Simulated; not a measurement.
# What PBE and CCSD(T) cost for AlH5O2Cl2

AlH5O2Cl2 has 10 atoms, and is taken here as neutral and with spin multiplicity 1. A run at the CCSD(T)/def2-TZVPP level (258 basis functions) needed 60 s, on 8 threads of a virtual AMD Turin.

Neighbour distances: Al–Cl 2.10 to 2.11 Å, Al–O 1.78 Å, Al–H 1.71 Å, O–H 0.96 to 1.19 Å. No bond of normal length joins AlH2OCl2 and H3O, which come within 1.05 Å. The geometry comes from a search for a transition state. Single points, computed with an electronic-structure code. Each run used 8 threads of a virtual AMD Turin.

| Method | Basis | Energy (hartree) | Correlation energy (hartree) | HOMO–LUMO gap (eV) | Wall time | Notes |
| --- | --- | --- | --- | --- | --- | --- |
| BLYP-D4 | def2-TZVPP (258 functions) | −1316.54719 | – | – | 1.7 s |  |
| PBE-D4 | def2-TZVPP (258 functions) | −1315.89825 | – | – | 1.7 s |  |
| B97M-V | def2-TZVPP (258 functions) | −1316.22467 | – | – | 3.2 s |  |
| r²SCAN-D4 | def2-TZVPP (258 functions) | −1316.41531 | – | – | 2.2 s |  |
| HF | STO-3G (42 functions) | −1298.91245 | – | – | 0.30 s |  |
| B3LYP-D4 | def2-TZVPP (258 functions) | −1316.63746 | – | – | 2.0 s |  |
| PBE0-D4 | def2-TZVPP (258 functions) | −1315.99504 | – | 8.40 | 2.3 s |  |
| ωB97M-V | def2-TZVPP (258 functions) | −1316.44976 | – | – | 4.1 s |  |
| PBE-QIDH | def2-TZVPP (258 functions) | −1315.71960 | – | – | 3.5 s | 17 frozen orbitals |
| MP2 | def2-QZVPP (474 functions) | −1314.94823 | −1.09187 | – | 11 s | 17 frozen orbitals |
| RPA@PBE | def2-TZVPP (258 functions) | −1315.35045 | −1.59716 | – | 3.4 s | 17 frozen orbitals |
| CCSD(T) | def2-TZVPP (258 functions) | −1314.90167 | −1.08555 | – | 60 s | 17 frozen orbitals |

On like hardware and at like settings, PBE-QIDH/def2-TZVPP took about 2.1 times as long as PBE-D4/def2-TZVPP, RPA@PBE/def2-TZVPP about 2.1 times and CCSD(T)/def2-TZVPP about 36 times. No ratio to PBE-D4/def2-TZVPP is drawn for MP2/def2-QZVPP, since the runs differ in settings.

The CCSD(T)/def2-TZVPP run was launched with `dft run in.yaml --threads 8 --pin off --events-out ev --progress --plain --max-ram 19148MiB`.

Times are wall-clock times, each measured once on a shared host, where other jobs can slow it. The times of the program are those of a development build of December 2026. Unless noted, its times include a search for a lower state from other starts. The results hold for the settings shown, and need not be converged.
